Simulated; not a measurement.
# CH2BFS: results and run times by method

CH2BFS (SMILES FBC=S) has 6 atoms, and is taken here as neutral and with spin multiplicity 1. A run at the CCSD(T)/def2-TZVPP level (163 basis functions) took 26 s, on 2 threads of an Arm Neoverse V1. Every run below took under a minute.

Neighbour distances at the start include: C–S 1.63 Å, B–F 1.31 Å, B–C 1.56 Å, C–H 1.09 Å. Geometry optimisations, run with an electronic-structure code.

| Method | Basis | Energy (hartree) | Dipole (D) | Wall time | Hardware | Notes |
| --- | --- | --- | --- | --- | --- | --- |
| r²SCAN-D4 | STO-3G (26 functions) | −555.48684 | 0.73 | 12 s | 1 thread, Arm Neoverse V1 |  |
| PBE0-D4 | 6-31G (44 functions) | −561.80857 | 0.51 | 17 s | 1 thread, Arm Neoverse V2 | unrestricted |

No cost ratio is given, since the runs differ in hardware and settings.

Another geometry was used too. Neighbour distances include: C–S 1.63 Å, B–F 1.32 Å, B–C 1.57 Å, C–H 1.10 Å. Single point, run with an electronic-structure code. Settings: def2-TZVPP (163 functions). CCSD(T) (8 frozen orbitals) took 26 s on 2 threads of an Arm Neoverse V1. Result: energy −561.51608 hartree, correlation energy −0.72768 hartree.

The CCSD(T)/def2-TZVPP run was launched with `dft run input.yaml --threads 2 --pin off --max-ram 4350MiB --events-out events.jsonl --progress --plain --runs-dir runs`.

Times are wall-clock times, each measured once on a host shared with other jobs, which makes it rough. The times of the program are those of a development build of December 2026. Unless noted, its times include a search for a lower state from other starts. The results hold for the settings shown, and need not be converged.
